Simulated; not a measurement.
# The cost of calculations on InSi2H3I

InSi2H3I (SMILES [In][I].[SiH][SiH2]) has 7 atoms, and is taken here as neutral and with spin multiplicity 2. A run at the r²SCAN-D4/def2-SVP level (103 basis functions) took 13 s, on 2 threads of an AMD EPYC (Zen 3).

Neighbour distances: In–I 2.83 Å, Si–Si 2.24 Å, Si–H 1.47 to 1.51 Å. No bond of normal length joins InI and Si2H3, which come within 3.18 Å. Single points, computed with an electronic-structure code. Settings: unrestricted. Each one ran with 2 threads of an AMD EPYC (Zen 3).
- r²SCAN-D4 (def2-SVP, 103 functions; no search from other starts; core potential): 13 s; energy −1068.55504 hartree
- HF (STO-3G, 75 functions): 53 s; energy −13106.43760 hartree

No cost ratio is given, since the runs differ in settings.

The r²SCAN-D4/def2-SVP run was launched with `dft run input.yaml --threads 2 --pin off --max-ram 4350MiB --events-out events.jsonl --progress --plain --runs-dir runs`.

Times are wall-clock times, each measured once on a host shared with other jobs, which makes it rough. The program was a development build of December 2026, and later builds may differ in speed. Unless noted, its times include a search for a lower state from other starts. Results belong to these settings; their convergence is not shown here.
